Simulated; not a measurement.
# How long does r²SCAN take for PtICl?

The system is a crystal of composition PtICl. A run at the r²SCAN level (3 atoms, 8×8×8 k mesh) took 48 s, on 1 thread of an Intel Xeon at 2.7 GHz.

Cell: 3 atoms, space group Fmm2, edges of 8.465, 7.284 and 5.036 Å, angles of 84.7°, 59° and 36.3°, 40.51 Å³ per atom. Single points with forces and stress, run with an electronic-structure code. Settings: an 8×8×8 k mesh; no spin polarisation. Hardware for each run: 1 thread of an Intel Xeon at 2.7 GHz.
- PBE (plane waves to 420 eV with PAW; also bands on a path, DOS, Bader charges, populations and fields on a grid): 2.1 min; gap 0.77 eV, pressure 0.0 GPa, largest force 0.010 eV/Å
- r²SCAN (plane waves to 500 eV with PAW): 48 s; gap 1.06 eV, pressure −0.9 GPa, largest force 0.156 eV/Å

No cost ratio is given, since the runs differ in settings.

The r²SCAN run was launched with `dft run input.yaml --threads 1 --pin off --max-ram 2560MiB --backend cpu --events-out ev --progress --plain --runs-dir out`.

Times are wall-clock times, each measured once on a shared host, where other jobs can slow it. The program was a development build of December 2026, and later builds may differ in speed. Gaps are read on the k mesh, which can miss the band edges. The results hold for the settings shown, and need not be converged.
